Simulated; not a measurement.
# ZnSiHOF at 3 levels of theory: results, times and hardware

ZnSiHOF has 5 atoms, and is taken here as neutral and with spin multiplicity 1. A run at the CCSD(T)/def2-TZVP level (153 basis functions) needed 3.6 min, on 1 thread of an Arm Neoverse N1. Every run below took under five minutes.

Neighbour distances: Zn–Si 2.80 Å, Si–F 1.67 Å, Si–O 1.69 Å, O–H 0.98 Å. Single points, run with an electronic-structure code. Hardware for each run: 1 thread of an Arm Neoverse N1.

| Method | Basis | Energy (hartree) | Correlation energy (hartree) | HOMO–LUMO gap (eV) | Dipole (D) | Wall time | Notes |
| --- | --- | --- | --- | --- | --- | --- | --- |
| PBE0 | def2-TZVPD (183 functions) | −2244.18254 | – | 4.12 | 1.23 | 20 s | also forces |
| CCSD(T) | def2-TZVP (153 functions) | −2243.00646 | −1.22440 | – | – | 3.6 min | 12 frozen orbitals |

No ratio is drawn from the two times, since the runs differ in settings.

Another geometry was used too. Neighbour distances: Zn–Si 2.39 Å, Si–F 1.66 Å, Si–O 1.64 Å, O–H 0.96 Å. Single point, computed with an electronic-structure code. Settings: def2-SVP (82 functions); no search from other starts. r²SCAN-D4 took 4.8 s on 1 thread of an Arm Neoverse N1. Result: energy −2243.99786 hartree.

The CCSD(T)/def2-TZVP run was launched with `dft run input.yaml --threads 1 --pin off --max-ram 2610MiB --events-out events.jsonl --progress --plain --runs-dir runs`.

Each time is the wall time of a single run on a host shared with other jobs, which makes it rough. The program was a development build of December 2026, and later builds may differ in speed. Unless noted, its times include a search for a lower state from other starts. Results belong to these settings; their convergence is not shown here.
